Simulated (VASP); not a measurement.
# RbW: results and run times by method

The system is a crystal of composition RbW. A run at the PBE0 level (2 atoms, 5×5×3 k mesh) took 13 min in VASP, with 1 MPI rank on an Intel Xeon Platinum 8488C (Sapphire Rapids).

Cell: 2 atoms, space group P-6m2, edges of 3.547, 3.547 and 5.494 Å, angles of 90°, 90° and 120°, 29.92 Å³ per atom. Single points with forces and stress, run with VASP 6.6.1. Settings: plane waves to 520 eV with PAW (Rb_sv, W_sv); no spin polarisation. Hardware for each run: 1 MPI rank on an Intel Xeon Platinum 8488C (Sapphire Rapids).

| Method | k mesh | Gap (eV) | Pressure (GPa) | Wall time |
| --- | --- | --- | --- | --- |
| LDA | 8×8×5 | none | −10.4 | 16 s |
| PBE | 7×7×4 | none | −6.5 | 48 s |
| PBE0 | 5×5×3 | none | −8.9 | 13 min |

No ratio to PBE is drawn for PBE0, since the runs differ in settings. The time of PBE0 includes a first step with PBE, which took 7.2 s.

The starting cell is the same as above. Relaxation of cell and atoms, computed with VASP 6.6.1. Settings: plane waves to 600 eV with PAW (Rb_sv, W_sv); a 9×9×5 k mesh; no spin polarisation. TPSS took 11 min with 1 MPI rank on an Intel Xeon 6975P-C (Granite Rapids). Result: relaxed volume 23.72 Å³/atom, no gap.

Each step of the PBE0 run was launched with `mpirun -np 1 vasp_std > vasp.out`.

Times are wall-clock times, each measured once on a shared host, where other jobs can slow it. Results belong to these settings; their convergence is not shown here.
